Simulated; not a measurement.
C2H2ClF3: results and run times by method

C2H2ClF3 has 8 atoms, and is taken here as neutral and with spin multiplicity 1. A run at the CCSD(T)/def2-TZVPP level (225 basis functions) needed 93 s, on 4 threads of a virtual AMD Turin.

Neighbour distances include: C–Cl 1.69 Å, C–F 1.32 to 1.33 Å, C–C 1.33 Å, F–H 0.93 Å. No bond of normal length joins HF and C2HClF2, which come within 2.26 Å. The geometry need not be a minimum. Single points, computed with an electronic-structure code. Each run used 4 threads of a virtual AMD Turin.

Method     Basis                       Energy (hartree)  Correlation energy (hartree)  HOMO–LUMO gap (eV)  Wall time  Notes
LDA        def2-TZVPP (225 functions)  −833.18931        –                             –                   0.75 s
PBE-D4     def2-TZVPP (225 functions)  −836.72147        –                             –                   1.2 s
B97M-V     def2-TZVPP (225 functions)  −837.04764        –                             –                   4.3 s
r²SCAN-D4  def2-TZVPP (225 functions)  −837.08034        –                             –                   2.2 s
HF         STO-3G (36 functions)       −824.54777        –                             –                   0.20 s
B3LYP-D4   def2-TZVPP (225 functions)  −837.30185        –                             –                   2.1 s
PBE0-D4    def2-TZVPP (225 functions)  −836.75429        –                             7.39                1.7 s
ωB97M-V    def2-TZVPP (225 functions)  −837.15258        –                             –                   4.0 s
B2PLYP     def2-TZVPP (225 functions)  −836.92146        –                             –                   3.0 s      10 frozen orbitals
MP2        def2-QZVPP (415 functions)  −836.24562        −1.38288                      –                   13 s       10 frozen orbitals
RPA@PBE    def2-TZVPP (225 functions)  −836.70102        −1.94025                      –                   3.6 s      10 frozen orbitals
CCSD(T)    def2-TZVPP (225 functions)  −836.17391        −1.34048                      –                   93 s       10 frozen orbitals

With matching settings and hardware, B2PLYP/def2-TZVPP took about 2.4 times as long as PBE-D4/def2-TZVPP, RPA@PBE/def2-TZVPP about 3.0 times and CCSD(T)/def2-TZVPP about 76 times. No ratio to PBE-D4/def2-TZVPP is drawn for MP2/def2-QZVPP, since the runs differ in settings.

The CCSD(T)/def2-TZVPP run was launched with:
    dft run in.yaml --threads 4 --pin off --events-out ev --progress --plain --max-ram 9574MiB

Times are wall-clock times, each measured once on a host shared with other jobs, which makes it rough. The program was a development build of December 2026, and later builds may differ in speed. Unless noted, its times include a search for a lower state from other starts. The results hold for the settings shown, and need not be converged.
